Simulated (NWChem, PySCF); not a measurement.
What MP2 cost for AlOF2

AlOF2 has 4 atoms, and is taken here with a charge of +1 and with spin multiplicity 1. A run at the MP2/6-311++G(2d,2p) level (116 basis functions) finished in 47 s in NWChem, on 1 thread of an Intel Xeon 6975P-C (Granite Rapids).

Neighbour distances: Al–F 1.63 Å, Al–O 1.72 Å. Single point, computed with PySCF 2.14.0. Settings: ccECP-cc-pVTZ (116 functions); core potential; CAM-B3LYP. Result: energy −66.22495 hartree, HOMO–LUMO gap 4.37 eV.

The geometry is the same as above. Single point, run with NWChem 7.3.0. Settings: 6-311++G(2d,2p) (116 functions). MP2 (8 frozen orbitals) took 47 s on 1 thread of an Intel Xeon 6975P-C (Granite Rapids). Result: energy −516.02586 hartree, correlation energy −0.65898 hartree.

The MP2/6-311++G(2d,2p) run was launched with:
    nwchem alf2o.nw > alf2o.out

Times are wall-clock times, each measured once on a shared host, where other jobs can slow it. Results belong to these settings; their convergence is not shown here.
